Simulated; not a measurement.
# CH2AlS at 6 levels of theory: results, times and hardware

CH2AlS has 5 atoms, and is taken here as neutral and with spin multiplicity 2. A run at the CCSD(T)/def2-TZVPP level (143 basis functions) needed 57 s, on 2 threads of an Intel Xeon Platinum 8259CL (Cascade Lake). Every run below took under a minute.

Neighbour distances: C–S 1.54 Å, Al–C 1.90 Å, Al–H 1.58 Å. Single points, computed with an electronic-structure code. Settings: def2-TZVPP (143 functions); unrestricted. Hardware for each run: 2 threads of an Intel Xeon Platinum 8259CL (Cascade Lake).
- PBE-D4: 6.5 s; energy −679.53478 hartree
- r²SCAN-D4: 13 s; energy −679.81402 hartree
- B3LYP-D4: 7.5 s; energy −679.94162 hartree
- PBE0-D4: 8.0 s; energy −679.58694 hartree
- ωB97M-V: 35 s; energy −679.83261 hartree
- CCSD(T) (11 frozen orbitals): 57 s; energy −678.89167 hartree, correlation energy −0.43664 hartree

No ratio to PBE-D4 is drawn for the higher levels, because of different settings or searches for a lower state.

The CCSD(T) run was launched with `dft run in.yaml --threads 2 --pin off --events-out ev --progress --plain --max-ram 4352MiB`.

Each time is the wall time of a single run on a host shared with other jobs, which makes it rough. The program was a development build of December 2026, and later builds may differ in speed. Unless noted, its times include a search for a lower state from other starts. The results hold for the settings shown, and need not be converged.
